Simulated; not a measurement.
# The cost of calculations on CdSnN2

The system is a crystal of composition CdSnN2. A run at the HSE06 level (8 atoms, 4×2×4 k mesh) finished in 42 s, on one NVIDIA H100 GPU and 2 threads of an AMD EPYC 7R13 (Zen 3). Every run below took under five minutes.

Cell: 8 atoms, space group Pmn2_1, edges of 3.501, 6.355 and 5.686 Å, angles of 90°, 15.82 Å³ per atom. Single points with forces, stress and bands on a path, run with an electronic-structure code.
- PBE+SOC (plane waves to 420 eV with fully relativistic PAW; 8×4×4 mesh; noncollinear spin): 8.0 s on one NVIDIA H100 GPU and 2 threads of an AMD EPYC 7R13 (Zen 3); no gap, pressure 3.7 GPa, largest force 0.252 eV/Å
- r²SCAN (plane waves to 500 eV with PAW; 8×4×4 mesh; no spin polarisation; also fields on a grid): 33 s on 2 threads of an AMD EPYC 7R13 (Zen 3); no gap, pressure 0.0 GPa, largest force 0.007 eV/Å
- HSE06 (plane waves to 420 eV with PAW; 4×2×4 mesh; no spin polarisation): 42 s on one NVIDIA H100 GPU and 2 threads of an AMD EPYC 7R13 (Zen 3); gap 0.03 eV, pressure −1.1 GPa, largest force 0.157 eV/Å

No ratio to PBE+SOC is drawn for r²SCAN or HSE06, since the runs differ in hardware or settings. A busy host probably lengthened the runs of r²SCAN and HSE06.

Starting cell: 8 atoms, space group Pmn2_1, edges of 3.542, 6.391 and 5.768 Å, angles of 90°, 16.32 Å³ per atom. Relaxation of cell and atoms, run with an electronic-structure code. Settings: plane waves to 500 eV with PAW; a 6×4×4 k mesh; no spin polarisation. r²SCAN took 1.7 min on 2 threads of an AMD EPYC 7R13 (Zen 3). Result: relaxed volume 15.82 Å³/atom, no gap.

A busy host probably lengthened the run of r²SCAN.

The r²SCAN (relaxation) run was launched with `dft run input.yaml --threads 2 --pin off --max-ram 20275MiB --backend cpu --events-out ev --progress --plain --runs-dir out`.

Each time is the wall time of a single run on a shared host, where other jobs can slow it. Other jobs may have used the GPU too. The program was a development build of December 2026, and later builds may differ in speed. With spin, its times can include a search for a lower state. Gaps are read on the k mesh, which can miss the band edges. Results belong to these settings; their convergence is not shown here.
